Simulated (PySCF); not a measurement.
The cost of calculations on PNH7O

PNH7O has 10 atoms, and is taken here with a charge of +1 and with spin multiplicity 1. An NMR calculation at the PBE0/pcSseg-2 level (213 basis functions) took 26 s in PySCF, on 1 thread of an Arm Neoverse V1.

Neighbour distances: N–O 1.38 Å, P–H 1.42 Å, O–H 0.97 Å, N–H 1.03 to 1.10 Å. No bond of normal length joins NH4O and PH3, which come within 2.10 Å. TDDFT calculation with polarisability, run with PySCF 2.14.0 (with in-house routines). Settings: def2-SVPD (123 functions); density fitting. CAM-B3LYP (6 singlets and 2 triplets) took 12 s on 1 thread of an Arm Neoverse V1. Result: lowest singlet excitation 7.13 eV, HOMO–LUMO gap 9.78 eV.

The geometry is the same as above. NMR calculation with field gradients, computed with PySCF 2.14.0 (with in-house routines). Settings: pcSseg-2 (213 functions); density fitting. PBE0 took 26 s on 1 thread of an Arm Neoverse V1. Result: mean H shielding 24.96 ppm, HOMO–LUMO gap 7.66 eV.

Times are wall-clock times, each measured once on a shared host, where other jobs can slow it. Results belong to these settings; their convergence is not shown here.
